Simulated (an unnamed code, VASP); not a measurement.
# How long does PBE0 take for ScRu3B?

The system is a crystal of composition ScRu3B. A run at the PBE0 level (5 atoms, 3×3×3 k mesh) finished in 31 s in the unnamed code, on 2 threads of an Intel Xeon 6975P-C (Granite Rapids).

Cell: 5 atoms, space group Pm-3m, edges of 3.955 Å, angles of 90°, 12.37 Å³ per atom. Single points with forces and stress, computed with the unnamed code. Settings: plane waves to 420 eV with PAW; no spin polarisation.

| Method | k mesh | Gap (eV) | Pressure (GPa) | Wall time | Hardware | Notes |
| --- | --- | --- | --- | --- | --- | --- |
| PBE | 5×5×5 | none | 33.7 | 1.6 s | 1 thread, Intel Xeon 6975P-C (Granite Rapids) |  |
| PBE0 | 3×3×3 | 0.72 | 27.3 | 31 s | 2 threads, Intel Xeon 6975P-C (Granite Rapids) | also DOS, Bader charges, populations and fields on a grid |

No ratio is drawn from the two times, since the runs differ in hardware and settings.

Another cell: 5 atoms, space group Pm-3m, edges of 4.065 Å, angles of 90°, 13.44 Å³ per atom. Single point, run with VASP 6.6.1. Settings: plane waves to 550 eV with PAW (B, Ru_pv, Sc_sv); an 8×8×8 k mesh; no spin polarisation. r²SCAN result: no gap, pressure 6.5 GPa.

The PBE0 run was launched with `dft run input.yaml --threads 2 --pin off --max-ram 5120MiB --backend cpu --events-out ev --progress --plain --runs-dir out`.

Times are wall-clock times, each measured once on a host shared with other jobs, which makes it rough. The times of the unnamed code are those of a development build of December 2026. Gaps are read on the k mesh, which can miss the band edges. Results belong to these settings; their convergence is not shown here.
